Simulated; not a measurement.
# CH4STe at 5 levels of theory: results, times and hardware

CH4STe (SMILES C[Te]S) has 7 atoms, and is taken here as neutral and with spin multiplicity 1. A run at the CCSD(T)/def2-TZVP level (142 basis functions) finished in 98 s, on 1 thread of an Arm Neoverse N1.

Neighbour distances: Te–S 2.41 Å, C–Te 2.15 Å, S–H 1.35 Å, C–H 1.10 Å. Single points, run with an electronic-structure code. Settings: core potential. Each run used 1 thread of an Arm Neoverse N1.
- PBE0 (def2-TZVPD, 178 functions; also forces): 17 s; energy −706.59208 hartree, HOMO–LUMO gap 4.60 eV, dipole 1.73 D
- CCSD(T) (def2-TZVP, 142 functions; 10 frozen orbitals): 98 s; energy −705.61189 hartree, correlation energy −0.84606 hartree

No cost ratio is given, since the runs differ in settings.

Neighbour distances at the start: Te–S 2.43 Å, C–Te 2.18 Å, S–H 1.37 Å, C–H 1.10 to 1.11 Å. Geometry optimisations, run with an electronic-structure code. Settings: def2-TZVP (142 functions); core potential.
- LDA: 22 s on 1 thread of an Arm Neoverse V2; energy −704.61839 hartree, dipole 1.70 D
- B3LYP-D4: 31 s on 1 thread of an Intel Xeon 6975P-C (Granite Rapids); energy −706.89111 hartree, dipole 1.69 D

No ratio is drawn from the two times, since the runs differ in hardware.

Another geometry was used too. Neighbour distances: Te–S 2.39 Å, C–Te 2.17 Å, S–H 1.33 Å, C–H 1.08 Å. Single point, computed with an electronic-structure code. Settings: def2-SVP (78 functions); no search from other starts; core potential. r²SCAN-D4 took 3.9 s on 1 thread of an Arm Neoverse N1. Result: energy −706.62204 hartree.

The CCSD(T)/def2-TZVP run was launched with `dft run input.yaml --threads 1 --pin off --max-ram 2610MiB --events-out events.jsonl --progress --plain --runs-dir runs`.

Times are wall-clock times, each measured once on a shared host, where other jobs can slow it. The times of the program are those of a development build of December 2026. Unless noted, its times include a search for a lower state from other starts. Results belong to these settings; their convergence is not shown here.
